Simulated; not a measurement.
# The cost of calculations on SnF2

The system is a crystal of composition SnF2. A run at the r²SCAN level (3 atoms, 6×6×6 k mesh) needed 8.8 s, on 1 thread of an Intel Xeon Platinum 8488C (Sapphire Rapids), building on an earlier run. Every run below took under five minutes.

Cell: 3 atoms, space group R3m, edges of 4.916 Å, angles of 49.5°, 21.06 Å³ per atom. Single points, run with an electronic-structure code. Settings: a 6×6×6 k mesh; no spin polarisation. Each one ran with 1 thread of an Intel Xeon Platinum 8488C (Sapphire Rapids).

| Method | Basis | Gap (eV) | Pressure (GPa) | Largest force (eV/Å) | Wall time | Notes |
| --- | --- | --- | --- | --- | --- | --- |
| PBE-D3(BJ) | PAW, 420 eV | 3.32 | 0.0 | 0.007 | 38 s | also forces, stress, bands on a path, DOS, Bader charges, populations and fields on a grid |
| r²SCAN | PAW, 500 eV | 3.58 | – | – | 8.8 s | started from an earlier run; also analysis of states |

No ratio is drawn from the two times, since the runs differ in settings.

Starting cell: 3 atoms, space group R3m, edges of 4.815 Å, angles of 49.1°, 19.54 Å³ per atom. Relaxation of cell and atoms, run with an electronic-structure code. Further output: fields on a grid. Settings: plane waves to 500 eV with PAW; an 8×8×8 k mesh; no spin polarisation. r²SCAN+rVV10 took 76 s on 2 threads of an Arm Neoverse V2. Result: relaxed volume 18.69 Å³/atom, gap 3.29 eV.

The r²SCAN run was launched with `dft run input.yaml --threads 1 --pin off --max-ram 2560MiB --backend cpu --events-out ev --progress --plain --runs-dir out`.

Each time is the wall time of a single run on a shared host, where other jobs can slow it. The times of the program are those of a development build of December 2026. Gaps are read on the k mesh, which can miss the band edges. Results belong to these settings; their convergence is not shown here.
